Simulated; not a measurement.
# Timings for MgH3: PBE, full CI and more

MgH3 has 4 atoms, and is taken here with a charge of +1 and with spin multiplicity 1. A run at the full CI/cc-pVQZ level (149 basis functions) needed 3.9 min, on one NVIDIA H100 GPU and 2 threads of an AMD EPYC 7R13 (Zen 3). Every run below took under five minutes.

Neighbour distances: Mg–H 1.88 Å. Single points, computed with an electronic-structure code.

| Method | Basis | Energy (hartree) | Correlation energy (hartree) | Wall time | Hardware | Notes |
| --- | --- | --- | --- | --- | --- | --- |
| PBE | cc-pVTZ (76 functions) | −201.26220 | – | 14 s | 1 thread, Arm Neoverse V1 | unrestricted |
| B97M-V | cc-pVTZ (76 functions) | −201.34811 | – | 41 s | 1 thread, Arm Neoverse V1 | unrestricted |
| r²SCAN | cc-pVTZ (76 functions) | −201.36505 | – | 27 s | 1 thread, Arm Neoverse V1 | unrestricted; also forces |
| HF | cc-pVTZ (76 functions) | −200.90119 | – | 1.6 s | 1 thread, Arm Neoverse V1 | unrestricted |
| B3LYP | cc-pVTZ (76 functions) | −201.41705 | – | 12 s | 1 thread, Arm Neoverse V1 | unrestricted |
| r²SCAN0 | cc-pVTZ (76 functions) | −201.35440 | – | 16 s | 1 thread, Arm Neoverse V1 | unrestricted |
| ωB97M-V | cc-pVTZ (76 functions) | −201.34711 | – | 34 s | 1 thread, Arm Neoverse V1 | unrestricted; also forces |
| B2PLYP | cc-pVTZ (76 functions) | −201.26520 | – | 12 s | 1 thread, Arm Neoverse V1 | 5 frozen orbitals; unrestricted |
| RPA@PBE | cc-pVTZ (76 functions) | −201.03296 | −0.16152 | 20 s | 1 thread, Arm Neoverse V1 | 5 frozen orbitals; unrestricted |
| full CI | cc-pVTZ (76 functions) | −200.94622 | – | 17 s | 1 thread, Arm Neoverse V1 | 5 frozen orbitals |
| full CI | cc-pVQZ (149 functions) | −200.94917 | – | 3.9 min | 1 × NVIDIA H100 + 2 threads, AMD EPYC 7R13 (Zen 3) | 5 frozen orbitals |

No ratio to PBE/cc-pVTZ is drawn for the higher levels, because of different hardware or settings or searches for a lower state. ⟨S²⟩ of the unrestricted determinant reaches 1.15, against 0.00 for a pure spin state.

The full CI/cc-pVQZ run was launched with `dft run in.yaml --threads 2 --pin off --events-out ev --progress --plain --max-ram 16896MiB --backend cuda --devices 0, --max-vram 18GiB`.

Times are wall-clock times, each measured once on a host shared with other jobs, which makes it rough. Other jobs may have used the GPU too. The program was a development build of December 2026, and later builds may differ in speed. Unless noted, its times include a search for a lower state from other starts. The results hold for the settings shown, and need not be converged.
